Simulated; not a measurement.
The cost of calculations on C8H16

C8H16 has 24 atoms, and is taken here with a charge of +1 and with spin multiplicity 2. A run at the CCSD(T)/def2-TZVPP level (472 basis functions) needed 9.7 min, on one NVIDIA H100 GPU and 5 threads of an AMD EPYC 7R13 (Zen 3). Every run below took under ten minutes.

Neighbour distances: C–C 1.33 to 1.53 Å, C–H 1.09 to 1.10 Å. Single points, computed with an electronic-structure code. Settings: unrestricted. Hardware for each run: one NVIDIA H100 GPU and 5 threads of an AMD EPYC 7R13 (Zen 3).

Method     Basis                       Energy (hartree)  Correlation energy (hartree)  Wall time  Notes
PBE-D4     def2-TZVPP (472 functions)  −313.83643        –                             24 s
r²SCAN-D4  def2-TZVPP (472 functions)  −314.07635        –                             23 s
B3LYP-D4   def2-TZVPP (472 functions)  −314.31264        –                             27 s
PBE0-D4    def2-TZVPP (472 functions)  −313.89067        –                             22 s
ωB97M-V    def2-TZVPP (472 functions)  −314.08258        –                             23 s
B2PLYP     def2-TZVPP (472 functions)  −313.95727        –                             28 s       8 frozen orbitals
MP2        def2-QZVPP (936 functions)  −313.50639        −1.40672                      22 s       8 frozen orbitals
CCSD(T)    def2-TZVPP (472 functions)  −313.55785        −1.47299                      9.7 min    8 frozen orbitals

No ratio to PBE-D4/def2-TZVPP is drawn for the higher levels, because of different settings or searches for a lower state. A busy host probably lengthened these runs.

The CCSD(T)/def2-TZVPP run was launched with:
    dft run in.yaml --threads 5 --pin off --events-out ev --progress --plain --max-ram 66560MiB --backend cuda --devices 0, --max-vram 37GiB

Times are wall-clock times, each measured once on a host shared with other jobs, which makes it rough. Other jobs may have used the GPU too. The program was a development build of December 2026, and later builds may differ in speed. Unless noted, its times include a search for a lower state from other starts. Results belong to these settings; their convergence is not shown here.
